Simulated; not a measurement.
# C3H3LiMg: results and run times by method

C3H3LiMg has 8 atoms, and is taken here as neutral and with spin multiplicity 1. A run at the r²SCAN-D4/def2-SVP level (84 basis functions) finished in 1.8 s, on 2 threads of an Arm Neoverse V1.

Neighbour distances include: Mg–C 2.04 to 2.70 Å, Li–Mg 2.74 Å, C–C 1.23 to 1.37 Å, Li–C 2.10 to 2.50 Å. Single points, computed with an electronic-structure code. Each run used 2 threads of an Arm Neoverse V1.

| Method | Basis | Energy (hartree) | Wall time | Notes |
| --- | --- | --- | --- | --- |
| r²SCAN-D4 | def2-SVP (84 functions) | −323.25381 | 1.8 s | no search from other starts |
| HF | STO-3G (32 functions) | −318.20218 | 0.12 s |  |

No cost ratio is given, since the runs differ in settings.

The r²SCAN-D4/def2-SVP run was launched with `dft run input.yaml --threads 2 --pin off --max-ram 4350MiB --events-out events.jsonl --progress --plain --runs-dir runs`.

Each time is the wall time of a single run on a host shared with other jobs, which makes it rough. The times of the program are those of a development build of December 2026. Unless noted, its times include a search for a lower state from other starts. The results hold for the settings shown, and need not be converged.
